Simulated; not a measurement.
# The cost of calculations on Si2PH4

Si2PH4 (SMILES [SiH]1[SiH2]P1) has 7 atoms, and is taken here as neutral and with spin multiplicity 2. A run at the CCSD(T)/def2-SVP level (74 basis functions) took 3.3 s, on 1 thread of an Intel Xeon 6975P-C (Granite Rapids).

Neighbour distances: Si–P 2.30 to 2.33 Å, Si–Si 2.28 Å, P–H 1.43 Å, Si–H 1.48 to 1.50 Å. Single points, computed with an electronic-structure code. Settings: unrestricted. Hardware for each run: 1 thread of an Intel Xeon 6975P-C (Granite Rapids).

| Method | Basis | Energy (hartree) | Correlation energy (hartree) | Wall time | Notes |
| --- | --- | --- | --- | --- | --- |
| MP2 | def2-TZVPP (182 functions) | −921.27678 | −0.37437 | 4.2 s | 15 frozen orbitals |
| CCSD(T) | def2-SVP (74 functions) | −920.93774 | −0.35819 | 3.3 s | 15 frozen orbitals |

No ratio is drawn from the two times, since the runs differ in settings.

Another geometry was used too. Neighbour distances: Si–P 2.28 to 2.29 Å, Si–Si 2.32 Å, P–H 1.38 Å, Si–H 1.46 to 1.49 Å. Single point, run with an electronic-structure code. Settings: def2-SVP (74 functions); unrestricted; no search from other starts. r²SCAN-D4 took 2.0 s on 1 thread of an Intel Xeon 6975P-C (Granite Rapids). Result: energy −922.31051 hartree.

The CCSD(T)/def2-SVP run was launched with `dft run input.yaml --threads 1 --pin off --max-ram 2610MiB --events-out events.jsonl --progress --plain --runs-dir runs`.

Times are wall-clock times, each measured once on a shared host, where other jobs can slow it. The times of the program are those of a development build of December 2026. Unless noted, its times include a search for a lower state from other starts. Results belong to these settings; their convergence is not shown here.
